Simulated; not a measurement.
The cost of calculations on C2H3ClCuN

C2H3ClCuN (SMILES CC#[N+][Cu-][Cl]) has 8 atoms, and is taken here as neutral and with spin multiplicity 1. A run at the CCSD(T)/def2-TZVPP level (241 basis functions) took 3.2 min, on 4 threads of an Arm Neoverse V1. Every run below took under five minutes.

Neighbour distances include: Cu–Cl 2.08 Å, Cu–N 1.84 Å, C–N 1.15 Å, C–C 1.44 Å. Single points, run with an electronic-structure code. Each one ran with 4 threads of an Arm Neoverse V1.

Method     Basis                       Energy (hartree)  Correlation energy (hartree)  HOMO–LUMO gap (eV)  Dipole (D)  Wall time  Notes
BLYP-D4    def2-TZVPP (241 functions)  −2233.70901       –                             3.51                –           2.6 s
revPBE-D4  def2-TZVPP (241 functions)  −2233.43912       –                             3.53                –           2.5 s
B97M-V     def2-TZVPP (241 functions)  −2233.17710       –                             4.00                –           11 s
r²SCAN-D4  def2-TZVPP (241 functions)  −2233.52471       –                             3.89                10.54       6.0 s      also forces
HSE06-D4   def2-TZVPP (241 functions)  −2233.06719       –                             4.95                –           4.3 s
LC-ωPBE    def2-TZVPP (241 functions)  −2233.21001       –                             10.67               –           3.1 s
PBE0-D4    def2-TZVPP (241 functions)  −2233.08535       –                             5.73                –           4.0 s
B2PLYP     def2-TZVPP (241 functions)  −2233.12715       –                             –                   –           7.0 s      17 frozen orbitals
MP2        def2-QZVPP (431 functions)  −2231.88476       −1.32076                      –                   –           21 s       17 frozen orbitals
RPA@PBE    def2-TZVPP (241 functions)  −2232.17970       −1.77179                      –                   –           5.5 s      17 frozen orbitals
CCSD(T)    def2-TZVPP (241 functions)  −2231.74675       −1.24229                      –                   –           3.2 min    17 frozen orbitals

On like hardware and at like settings, B2PLYP/def2-TZVPP took about 2.7 times as long as BLYP-D4/def2-TZVPP, RPA@PBE/def2-TZVPP about 2.2 times and CCSD(T)/def2-TZVPP about 76 times. No ratio to BLYP-D4/def2-TZVPP is drawn for r²SCAN-D4/def2-TZVPP or MP2/def2-QZVPP, since the runs differ in settings.

The CCSD(T)/def2-TZVPP run was launched with:
    dft run in.yaml --threads 4 --pin off --events-out ev --progress --plain --max-ram 10444MiB

Times are wall-clock times, each measured once on a shared host, where other jobs can slow it. The times of the program are those of a development build of December 2026. Unless noted, its times include a search for a lower state from other starts. The results hold for the settings shown, and need not be converged.
